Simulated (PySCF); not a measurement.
# What BLYP and PBE0 cost for SmH3S3

SmH3S3 has 7 atoms, and is taken here as neutral and with spin multiplicity 1. A run at the PBE0 level (102 basis functions) finished in 6.2 s in PySCF, on 2 threads of an Arm Neoverse V1, building on an earlier run.

Neighbour distances: Sm–S 2.63 Å, S–H 1.37 Å. Single points with forces, run with PySCF 2.14.0. Settings: Sm lcecp-1-SVP with ECP51, S def2-SVP, H def2-SVP (102 functions); density fitting; 5 f electrons in the core, outside the multiplicity; started from an earlier run. Each run used 2 threads of an Arm Neoverse V1.

| Method | Energy (hartree) | HOMO–LUMO gap (eV) | Dipole (D) | Wall time |
| --- | --- | --- | --- | --- |
| BLYP | −1230.82839 | 2.89 | 1.73 | 7.2 s |
| HF | −1228.40393 | 9.81 | 2.20 | 3.2 s |
| PBE0 | −1230.45009 | 4.90 | 1.88 | 6.2 s |
| TPSSh | −1230.93327 | 4.08 | 1.87 | 9.2 s |

No ratio to BLYP is drawn for PBE0 or TPSSh, because of a start from an earlier run.

The PBE0 run was launched with `OMP_NUM_THREADS=2 python run.py`.

Times are wall-clock times, each measured once on a host shared with other jobs, which makes it rough. Results belong to these settings; their convergence is not shown here.
